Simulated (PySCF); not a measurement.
The cost of calculations on C6H5N2

C6H5N2 (SMILES N#Cc1ccc[nH+]c1) has 13 atoms, and is taken here with a charge of +1 and with spin multiplicity 1. A run at the CAM-B3LYP-D3(BJ)/def2-TZVP level (278 basis functions) took 23 s in PySCF, on 1 thread of an Arm Neoverse V1. Every run below took under a minute.

Neighbour distances: C–N 1.16 to 1.35 Å, C–C 1.38 to 1.43 Å, N–H 1.02 Å, C–H 1.09 Å. Single points, run with PySCF 2.14.0 (with in-house routines). Settings: def2-TZVP (278 functions); density fitting. Each one ran with 1 thread of an Arm Neoverse V1.

Method            Energy (hartree)  HOMO–LUMO gap (eV)  Wall time
CAM-B3LYP-D3(BJ)  −340.82639        7.95                23 s
ωB97X-D3(BJ)      −341.12783        9.91                20 s

Each time is the wall time of a single run on a shared host, where other jobs can slow it. Results belong to these settings; their convergence is not shown here.
